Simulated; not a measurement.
# How long does r²SCAN take for C4H10BNSi?

C4H10BNSi (SMILES C#CCBN(C)[SiH3]) has 17 atoms, and is taken here as neutral and with spin multiplicity 1. A run at the r²SCAN-D4/def2-SVP level (152 basis functions) took 2.2 s, on 4 threads of an Arm Neoverse V1.

Neighbour distances include: Si–N 1.76 Å, C–N 1.46 Å, C–C 1.20 to 1.45 Å, B–N 1.39 Å. Single points, run with an electronic-structure code. Each one ran with 4 threads of an Arm Neoverse V1.

| Method | Basis | Energy (hartree) | Wall time | Notes |
| --- | --- | --- | --- | --- |
| r²SCAN-D4 | def2-SVP (152 functions) | −527.06615 | 2.2 s | no search from other starts |
| HF | STO-3G (49 functions) | −519.15184 | 0.22 s |  |

No ratio is drawn from the two times, since the runs differ in settings.

The r²SCAN-D4/def2-SVP run was launched with `dft run input.yaml --threads 4 --pin off --max-ram 7830MiB --events-out events.jsonl --progress --plain --runs-dir runs`.

Each time is the wall time of a single run on a shared host, where other jobs can slow it. The times of the program are those of a development build of December 2026. Unless noted, its times include a search for a lower state from other starts. Results belong to these settings; their convergence is not shown here.
